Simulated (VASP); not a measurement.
How long does HSE06 take for Sr2WCuP6?

The system is a crystal of composition Sr2WCuP6. A run at the HSE06 level (10 atoms, 2×2×3 k mesh) needed 33 min in VASP, with 1 MPI rank on an Intel Xeon.

Cell: 10 atoms, space group I4/m, edges of 6.086, 6.086 and 6.385 Å, angles of 61.5°, 61.5° and 90°, 17.47 Å³ per atom. Single points with forces and stress, computed with VASP 6.6.1. Settings: no spin polarisation. Hardware for each run: 1 MPI rank on an Intel Xeon.

Method  Basis                             k mesh  Gap (eV)  Pressure (GPa)  Largest force (eV/Å)  Wall time  Notes
PBE     PAW (Cu, P, Sr_sv, W_sv), 600 eV  6×6×6   none      30.5            6.211                 20 min
HSE06   PAW (Cu, P, Sr_sv, W_sv), 520 eV  2×2×3   none      29.5            5.966                 33 min     PRECFOCK = Fast; symmetry off

No cost ratio is given, since the runs differ in settings. The forces show that the atoms are well away from equilibrium. The time of HSE06 includes a first step with PBE, which took 3.1 min.

Each step of the HSE06 run was launched with:
    mpirun -np 1 vasp_std > vasp.out

Each time is the wall time of a single run on a shared host, where other jobs can slow it. The 2×2×3 mesh is coarse, and a denser one would cost more. Results belong to these settings; their convergence is not shown here.
